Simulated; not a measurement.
# Timings for C2H7InNO: LDA, CCSD(T) and more

C2H7InNO (SMILES C[N](C)[In][OH]) has 12 atoms, and is taken here as neutral and with spin multiplicity 2. A run at the CCSD(T)/def2-TZVPP level (272 basis functions) needed 41 s, on one NVIDIA H100 GPU and 2 threads of an AMD EPYC 7R13 (Zen 3). Every run below took under a minute.

Neighbour distances include: In–O 2.08 Å, In–N 2.58 Å, C–N 1.43 Å, O–H 0.96 Å. Single points, computed with an electronic-structure code. Settings: unrestricted; core potential. Hardware for each run: one NVIDIA H100 GPU and 2 threads of an AMD EPYC 7R13 (Zen 3).

| Method | Basis | Energy (hartree) | Correlation energy (hartree) | Dipole (D) | Wall time | Notes |
| --- | --- | --- | --- | --- | --- | --- |
| LDA | def2-TZVPP (272 functions) | −398.53903 | – | – | 12 s |  |
| revPBE-D4 | def2-TZVPP (272 functions) | −400.62523 | – | – | 12 s |  |
| B97M-V | def2-TZVPP (272 functions) | −400.57831 | – | – | 15 s |  |
| r²SCAN-D4 | def2-TZVPP (272 functions) | −400.56641 | – | 1.87 | 13 s | also forces |
| HSE06-D4 | def2-TZVPP (272 functions) | −400.35759 | – | – | 15 s |  |
| LC-ωPBE | def2-TZVPP (272 functions) | −400.49819 | – | – | 14 s |  |
| PBE0-D4 | def2-TZVPP (272 functions) | −400.37077 | – | – | 15 s |  |
| B2PLYP | def2-TZVPP (272 functions) | −400.22651 | – | – | 14 s | 8 frozen orbitals |
| MP2 | def2-QZVPP (520 functions) | −399.73210 | −1.30409 | – | 19 s | 8 frozen orbitals |
| RPA@PBE | def2-TZVPP (272 functions) | −400.01743 | −1.67531 | – | 12 s | 8 frozen orbitals |
| CCSD(T) | def2-TZVPP (272 functions) | −399.54622 | −1.12980 | – | 41 s | 8 frozen orbitals |

No ratio to LDA/def2-TZVPP is drawn for the higher levels, because of different settings or searches for a lower state. A busy host probably lengthened several of these runs.

The CCSD(T)/def2-TZVPP run was launched with `dft run in.yaml --threads 2 --pin off --events-out ev --progress --plain --max-ram 32768MiB --backend cuda --devices 0, --max-vram 18GiB`.

Times are wall-clock times, each measured once on a host shared with other jobs, which makes it rough. Other jobs may have used the GPU too. The program was a development build of December 2026, and later builds may differ in speed. Unless noted, its times include a search for a lower state from other starts. The results hold for the settings shown, and need not be converged.
